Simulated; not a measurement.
# GeSe5: results and run times by method

GeSe5 has 6 atoms, and is taken here as neutral and with spin multiplicity 1. A run at the B2PLYP/def2-TZVP level (288 basis functions) finished in 27 s, on 4 threads of an Arm Neoverse V2, building on an earlier run.

Neighbour distances: Se–Se 2.32 to 2.64 Å, Ge–Se 2.41 to 2.46 Å. Single points, computed with an electronic-structure code. Settings: def2-TZVP (288 functions); no search from other starts; started from an earlier run. Hardware for each run: 4 threads of an Arm Neoverse V2.
- PBE-D4 (also forces): 7.0 s; energy −14082.83444 hartree, HOMO–LUMO gap 0.86 eV, dipole 0.87 D
- B97M-V: 23 s; energy −14082.29944 hartree, HOMO–LUMO gap 0.99 eV
- r²SCAN-D4: 14 s; energy −14084.84612 hartree, HOMO–LUMO gap 0.95 eV
- PBE0-D4: 18 s; energy −14083.23055 hartree, HOMO–LUMO gap 2.03 eV
- B2PLYP (54 frozen orbitals): 27 s; energy −14082.63837 hartree

No ratio to PBE-D4 is drawn for the higher levels, since the runs differ in settings.

The B2PLYP run was launched with `dft run in.yaml --threads 4 --pin off --events-out ev --progress --plain --max-ram 4787MiB`.

Times are wall-clock times, each measured once on a host shared with other jobs, which makes it rough. The program was a development build of December 2026, and later builds may differ in speed. The results hold for the settings shown, and need not be converged.
